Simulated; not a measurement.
# B2SiH at 13 levels of theory: results, times and hardware

B2SiH has 4 atoms, and is taken here as neutral and with spin multiplicity 2. A run at the CCSDT(Q)/cc-pVDZ level (51 basis functions) needed 67 s, on 1 thread of an Arm Neoverse V2.

Neighbour distances: B–Si 2.00 Å, B–B 1.58 Å, B–H 1.21 Å. Single points, run with an electronic-structure code.

| Method | Basis | Energy (hartree) | Correlation energy (hartree) | Wall time | Hardware | Notes |
| --- | --- | --- | --- | --- | --- | --- |
| PBE | cc-pVDZ (51 functions) | −339.33969 | – | 7.5 s | 1 thread, Arm Neoverse V2 | unrestricted |
| revPBE | cc-pVDZ (51 functions) | −339.50583 | – | 8.0 s | 1 thread, Arm Neoverse V2 | unrestricted |
| r²SCAN | cc-pVDZ (51 functions) | −339.50636 | – | 19 s | 1 thread, Arm Neoverse V2 | unrestricted |
| HF | cc-pVDZ (51 functions) | −338.69036 | – | 2.5 s | 1 thread, Arm Neoverse V2 | unrestricted |
| B3LYP | cc-pVDZ (51 functions) | −339.59085 | – | 5.5 s | 1 thread, Arm Neoverse V2 | unrestricted |
| PBE0 | cc-pVDZ (51 functions) | −339.36989 | – | 5.5 s | 1 thread, Arm Neoverse V2 | unrestricted |
| ωB97M-V | cc-pVDZ (51 functions) | −339.51287 | – | 11 s | 1 thread, Arm Neoverse V2 | unrestricted |
| B2PLYP | cc-pVDZ (51 functions) | −339.37337 | – | 12 s | 1 thread, Arm Neoverse V2 | 7 frozen orbitals; unrestricted |
| MP2 | cc-pVDZ (51 functions) | −338.87870 | −0.22438 | 1.8 s | 1 thread, Arm Neoverse V2 | 7 frozen orbitals; restricted open-shell; also forces |
| RPA@PBE | cc-pVDZ (51 functions) | −339.06413 | −0.43163 | 9.5 s | 1 thread, Arm Neoverse V2 | 7 frozen orbitals; unrestricted |
| SC-NEVPT2(9,9) | cc-pVDZ (51 functions) | −338.88789 | – | 13 s | 1 thread, Arm Neoverse V2 | frozen core; restricted open-shell |
| CCSD(T) | cc-pVDZ (51 functions) | −338.93319 | −0.24283 | 25 s | 1 thread, Arm Neoverse V2 | 7 frozen orbitals; unrestricted |
| CCSD(T) | def2-TZVPP (118 functions) | −338.98929 | −0.28496 | 35 s | 1 × NVIDIA H100 + 2 threads, AMD EPYC 7R13 (Zen 3) | 7 frozen orbitals; unrestricted |
| CCSDT(Q) | cc-pVDZ (51 functions) | −338.94119 | −0.28688 | 67 s | 1 thread, Arm Neoverse V2 | 7 frozen orbitals; restricted open-shell |

No ratio to PBE/cc-pVDZ is drawn for the higher levels, because of different hardware or settings or searches for a lower state. ⟨S²⟩ of the unrestricted determinant reaches 1.76, against 0.75 for a pure spin state. The T1 diagnostic reaches 0.083, so coupled cluster is less dependable here than usual.

The CCSDT(Q)/cc-pVDZ run was launched with `dft run in.yaml --threads 1 --pin off --events-out ev --progress --plain --max-ram 2393MiB`.

Each time is the wall time of a single run on a shared host, where other jobs can slow it. Other jobs may have used the GPU too. The times of the program are those of a development build of December 2026. Unless noted, its times include a search for a lower state from other starts. Results belong to these settings; their convergence is not shown here.
